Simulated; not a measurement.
How long does r²SCAN take for CHAlF2Si?

CHAlF2Si (SMILES [F][Al-]1([F])[C+]=[SiH]1) has 6 atoms, and is taken here as neutral and with spin multiplicity 1. A run at the r²SCAN-D4/def2-SVP level (83 basis functions) needed 2.6 s, on 1 thread of an Arm Neoverse V2.

Neighbour distances include: Al–Si 2.74 Å, Al–F 1.66 to 1.68 Å, Si–C 1.73 Å, Al–C 1.96 Å. Single points, computed with an electronic-structure code. Each one ran with 1 thread of an Arm Neoverse V2.

Method     Basis                    Energy (hartree)  HOMO–LUMO gap (eV)  Wall time  Notes
r²SCAN-D4  def2-SVP (83 functions)  −769.81172        3.70                2.6 s      no search from other starts
HF         STO-3G (34 functions)    −758.52178        –                   0.22 s

No cost ratio is given, since the runs differ in settings.

The r²SCAN-D4/def2-SVP run was launched with:
    dft run input.yaml --threads 1 --pin off --max-ram 2610MiB --events-out events.jsonl --progress --plain --runs-dir runs

Times are wall-clock times, each measured once on a host shared with other jobs, which makes it rough. The times of the program are those of a development build of December 2026. Unless noted, its times include a search for a lower state from other starts. Results belong to these settings; their convergence is not shown here.
